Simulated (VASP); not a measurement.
# How long does r²SCAN take for TiGa3Se2?

The system is a crystal of composition TiGa3Se2. A run at the r²SCAN level (6 atoms, 12×12×4 k mesh) needed 20 min in VASP, with 1 MPI rank on an AMD EPYC (Zen 5).

Cell: 6 atoms, space group P-3m1, edges of 3.542, 3.542 and 11.407 Å, angles of 90°, 90° and 120°, 20.66 Å³ per atom. Single points with forces and stress, computed with VASP 6.6.1. Settings: a 12×12×4 k mesh; no spin polarisation.

| Method | Basis | Gap (eV) | Pressure (GPa) | Largest force (eV/Å) | Wall time | Hardware |
| --- | --- | --- | --- | --- | --- | --- |
| PBE | PAW (Ga_d, Se, Ti_sv), 500 eV | none | 0.1 | 0.005 | 15 min | 1 MPI rank, Intel Xeon Platinum 8481C (Sapphire Rapids) |
| r²SCAN | PAW (Ga_d, Se, Ti_sv), 550 eV | none | −1.3 | 0.200 | 20 min | 1 MPI rank, AMD EPYC (Zen 5) |

No ratio is drawn from the two times, since the runs differ in hardware and settings. The time of r²SCAN includes a first step with PBE, which took 4.3 min. A busy host probably lengthened the run of PBE.

Each step of the r²SCAN run was launched with `mpirun -np 1 vasp_std > vasp.out`.

Times are wall-clock times, each measured once on a host shared with other jobs, which makes it rough. The results hold for the settings shown, and need not be converged.
